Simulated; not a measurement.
# How long does CCSD(T) take for C5H8Cl2?

C5H8Cl2 (SMILES CC1C(Cl)CC1Cl) has 15 atoms, and is taken here as neutral and with spin multiplicity 1. A run at the CCSD(T)/def2-SVP level (146 basis functions) needed 33 s, on 4 threads of an Arm Neoverse V1.

Neighbour distances: C–Cl 1.79 Å, C–C 1.51 to 1.54 Å, C–H 1.10 Å. Single points, run with an electronic-structure code. Hardware for each run: 4 threads of an Arm Neoverse V1.

| Method | Basis | Energy (hartree) | Correlation energy (hartree) | Wall time | Notes |
| --- | --- | --- | --- | --- | --- |
| MP2 | def2-TZVPP (351 functions) | −1114.30099 | −1.22859 | 11 s | 15 frozen orbitals |
| CCSD(T) | def2-SVP (146 functions) | −1113.61801 | −1.07476 | 33 s | 15 frozen orbitals |

No cost ratio is given, since the runs differ in settings.

Another geometry was used too. Neighbour distances: C–Cl 1.77 Å, C–C 1.52 to 1.54 Å, C–H 1.09 Å. Single point, computed with an electronic-structure code. Settings: def2-SVP (146 functions); no search from other starts. r²SCAN-D4 took 2.2 s on 4 threads of an Arm Neoverse V1. Result: energy −1115.12319 hartree.

The CCSD(T)/def2-SVP run was launched with `dft run input.yaml --threads 4 --pin off --max-ram 7830MiB --events-out events.jsonl --progress --plain --runs-dir runs`.

Each time is the wall time of a single run on a shared host, where other jobs can slow it. The times of the program are those of a development build of December 2026. Unless noted, its times include a search for a lower state from other starts. The results hold for the settings shown, and need not be converged.
